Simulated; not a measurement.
The cost of calculations on C5H12OSi

C5H12OSi (SMILES CCC(C)=CO[SiH3]) has 19 atoms, and is taken here as neutral and with spin multiplicity 1. A run at the CCSD(T)/def2-SVP level (162 basis functions) needed 54 s, on 4 threads of an Arm Neoverse V1. Every run below took under a minute.

Neighbour distances include: Si–O 1.68 Å, C–O 1.37 Å, C–C 1.34 to 1.53 Å, Si–H 1.48 to 1.49 Å. Single points, run with an electronic-structure code. Hardware for each run: 4 threads of an Arm Neoverse V1.

Method   Basis                       Energy (hartree)  Correlation energy (hartree)  Wall time  Notes
MP2      def2-TZVPP (396 functions)  −561.46503        −1.21234                      13 s       11 frozen orbitals
CCSD(T)  def2-SVP (162 functions)    −560.94214        −1.10035                      54 s       11 frozen orbitals

No ratio is drawn from the two times, since the runs differ in settings.

Another geometry was used too. Neighbour distances include: Si–O 1.62 Å, C–O 1.36 Å, C–C 1.33 to 1.53 Å, Si–H 1.45 to 1.47 Å. Single point, run with an electronic-structure code. Settings: def2-SVP (162 functions); no search from other starts. r²SCAN-D4 took 2.6 s on 4 threads of an Arm Neoverse V1. Result: energy −561.99050 hartree.

The CCSD(T)/def2-SVP run was launched with:
    dft run input.yaml --threads 4 --pin off --max-ram 7830MiB --events-out events.jsonl --progress --plain --runs-dir runs

Each time is the wall time of a single run on a host shared with other jobs, which makes it rough. The times of the program are those of a development build of December 2026. Unless noted, its times include a search for a lower state from other starts. Results belong to these settings; their convergence is not shown here.
